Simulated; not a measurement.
# What PBE and PBE0 cost for CH2AlF3

CH2AlF3 has 7 atoms, and is taken here with a charge of +1 and with spin multiplicity 2. A run at the PBE0-D4/def2-TZVP level (173 basis functions) finished in 6.0 s, on 4 threads of an Intel Xeon Platinum 8259CL (Cascade Lake), building on an earlier run.

Neighbour distances: Al–C 2.03 Å, C–F 1.36 to 1.38 Å, Al–H 1.59 Å. Single points, run with an electronic-structure code. Settings: def2-TZVP (173 functions); unrestricted; no search from other starts; started from an earlier run. Hardware for each run: 4 threads of an Intel Xeon Platinum 8259CL (Cascade Lake).

| Method | Energy (hartree) | Wall time |
| --- | --- | --- |
| PBE-D4 | −580.54839 | 3.1 s |
| r²SCAN-D4 | −580.83223 | 11 s |
| PBE0-D4 | −580.54984 | 6.0 s |

No ratio to PBE-D4 is drawn for r²SCAN-D4 or PBE0-D4, because of a start from an earlier run.

The PBE0-D4 run was launched with `dft run in.yaml --threads 4 --pin off --events-out ev --progress --plain --max-ram 3916MiB`.

Times are wall-clock times, each measured once on a shared host, where other jobs can slow it. The times of the program are those of a development build of December 2026. Results belong to these settings; their convergence is not shown here.
